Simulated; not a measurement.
# Timings for CH3AlF: PBE, CCSD(T) and more

CH3AlF (SMILES [CH2-][AlH][F]) has 6 atoms, and is taken here with a charge of −1 and with spin multiplicity 1. A run at the CCSD(T)/def2-TZVPPD level (176 basis functions) finished in 18 s, on 2 threads of an Arm Neoverse V2. Every run below took under a minute.

Neighbour distances: Al–F 1.70 Å, Al–C 1.83 Å, Al–H 1.62 Å, C–H 1.09 Å. Single points, run with an electronic-structure code. Settings: def2-TZVPPD (176 functions). Hardware for each run: 2 threads of an Arm Neoverse V2.
- PBE-D4: 1.3 s; energy −382.03311 hartree
- r²SCAN-D4: 2.6 s; energy −382.22669 hartree
- B3LYP-D4: 2.0 s; energy −382.35732 hartree
- PBE0-D4: 1.6 s; energy −382.05755 hartree, HOMO–LUMO gap 3.57 eV
- ωB97M-V: 6.0 s; energy −382.25359 hartree
- CCSD(T) (7 frozen orbitals): 18 s; energy −381.64893 hartree, correlation energy −0.57007 hartree

With matching settings and hardware, r²SCAN-D4 took about 2.0 times as long as PBE-D4, ωB97M-V about 4.6 times and CCSD(T) about 14 times. The highest filled level lies above zero in at least one run, where the extra charge is then held only by the finite basis.

The CCSD(T) run was launched with `dft run in.yaml --threads 2 --pin off --events-out ev --progress --plain --max-ram 4352MiB`.

Each time is the wall time of a single run on a shared host, where other jobs can slow it. The times of the program are those of a development build of December 2026. Unless noted, its times include a search for a lower state from other starts. Results belong to these settings; their convergence is not shown here.
